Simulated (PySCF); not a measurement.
# C4H10N2 at 4 levels of theory: results, times and hardware

C4H10N2 (SMILES CN1CCN1C) has 16 atoms, and is taken here as neutral and with spin multiplicity 1. An NMR calculation at the PBE0/pcSseg-2 level (356 basis functions) needed 79 s in PySCF, on 1 thread of an Intel Xeon Platinum 8259CL (Cascade Lake).

Neighbour distances: N–N 1.47 Å, C–N 1.44 to 1.47 Å, C–C 1.52 Å, C–H 1.09 to 1.10 Å. NMR calculations, computed with PySCF 2.14.0 (with in-house routines). Settings: pcSseg-2 (356 functions); density fitting. Each one ran with 1 thread of an Intel Xeon Platinum 8259CL (Cascade Lake).
- KT3: 1.8 min; mean C shielding 130.8 ppm, mean H shielding 28.99 ppm, HOMO–LUMO gap 4.49 eV
- B97-2: 72 s; mean C shielding 133.3 ppm, mean H shielding 29.03 ppm, HOMO–LUMO gap 6.32 eV
- PBE0 (also field gradients): 79 s; mean C shielding 133.7 ppm, mean H shielding 28.92 ppm, HOMO–LUMO gap 6.54 eV
- ωB97X-D: 1.7 min; mean C shielding 133.9 ppm, mean H shielding 29.03 ppm, HOMO–LUMO gap 10.07 eV

At the same numerical settings on the same kind of machine, ωB97X-D took about as long as KT3. No ratio to KT3 is drawn for PBE0, since the runs differ in settings.

Each time is the wall time of a single run on a host shared with other jobs, which makes it rough. The results hold for the settings shown, and need not be converged.
